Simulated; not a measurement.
# BNO2: results and run times by method

BNO2 (SMILES O=BN=O) has 4 atoms, and is taken here as neutral and with spin multiplicity 3, which need not be its ground state. A run at the CCSD(T)/def2-TZVPP level (124 basis functions) finished in 54 s, on 1 thread of an Intel Xeon at 2.5 GHz (Skylake/Cascade Lake).

Neighbour distances: N–O 1.20 Å, B–O 1.21 Å, B–N 1.38 Å. Single points, run with an electronic-structure code. Settings: unrestricted. Hardware for each run: 1 thread of an Intel Xeon at 2.5 GHz (Skylake/Cascade Lake).

| Method | Basis | Energy (hartree) | Correlation energy (hartree) | Dipole (D) | Wall time | Notes |
| --- | --- | --- | --- | --- | --- | --- |
| PBE0 | def2-TZVPD (154 functions) | −229.84512 | – | 1.97 | 12 s | also forces |
| CCSD(T) | def2-TZVPP (124 functions) | −229.66412 | −0.74294 | – | 54 s | 4 frozen orbitals |

No cost ratio is given, since the runs differ in settings.

The CCSD(T)/def2-TZVPP run was launched with `dft run input.yaml --threads 1 --pin off --max-ram 2610MiB --events-out events.jsonl --progress --plain --runs-dir runs`.

Times are wall-clock times, each measured once on a host shared with other jobs, which makes it rough. The times of the program are those of a development build of December 2026. Unless noted, its times include a search for a lower state from other starts. The results hold for the settings shown, and need not be converged.
